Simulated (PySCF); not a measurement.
Timings for C3H5ClSe: KT3 and PBE0

C3H5ClSe (SMILES C=C(Cl)[Se]C) has 10 atoms, and is taken here as neutral and with spin multiplicity 1. A TDDFT calculation at the PBE0/def2-SVPD level (168 basis functions) finished in 18 s in PySCF, on 1 thread of an Arm Neoverse V2. Every run below took under a minute.

Neighbour distances: C–Se 1.92 to 1.95 Å, C–Cl 1.72 Å, C–C 1.32 Å, C–H 1.08 to 1.09 Å. TDDFT calculations with polarisability, run with PySCF 2.14.0 (with in-house routines). Settings: density fitting. Each run used 1 thread of an Arm Neoverse V2.

Method  Basis                      Lowest singlet excitation (eV)  HOMO–LUMO gap (eV)  Wall time  Notes
KT3     6-31G (77 functions)       4.24                            4.09                8.1 s      1 singlet and 5 triplets
PBE0    def2-SVPD (168 functions)  4.37                            5.84                18 s       6 singlets and 2 triplets; also fields on a grid

No cost ratio is given, since the runs differ in settings.

Each time is the wall time of a single run on a shared host, where other jobs can slow it. The results hold for the settings shown, and need not be converged.
